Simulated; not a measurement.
How long does r²SCAN take for Hf6Al2O15?

The system is a periodic cell of composition Hf6Al2O15. A relaxation of cell and atoms at the r²SCAN level (23 atoms, 2×4×4 k mesh) finished in 6.8 min, on 8 threads of an Intel Xeon Platinum 8259CL (Cascade Lake). Every run below took under ten minutes.

Starting cell: 23 atoms, space group P2, edges of 10.064, 5.032 and 5.172 Å, angles of 90°, 11.39 Å³ per atom. Relaxations of cell and atoms, computed with an electronic-structure code. Settings: a 2×4×4 k mesh; no spin polarisation.

Method  Basis                         Relaxed volume (Å³/atom)  Gap (eV)  Wall time  Hardware
PBE     PAW (an earlier set), 420 eV  11.54                     4.02      2.6 min    10 threads, Intel Xeon at 2.3 GHz
PBEsol  PAW (an earlier set), 420 eV  11.11                     4.05      2.5 min    10 threads, Intel Xeon at 2.3 GHz
r²SCAN  PAW (an earlier set), 500 eV  11.21                     4.63      6.8 min    8 threads, Intel Xeon Platinum 8259CL (Cascade Lake)

No ratio to PBE is drawn for r²SCAN, since the runs differ in hardware and settings.

The r²SCAN run was launched with:
    dft run input.yaml --threads 8 --pin off --max-ram 24576MiB --backend cpu --events-out ev --progress --plain --runs-dir out

Each time is the wall time of a single run on a shared host, where other jobs can slow it. The program was a development build of December 2026, and later builds may differ in speed. Gaps are read on the k mesh, which can miss the band edges. The results hold for the settings shown, and need not be converged.
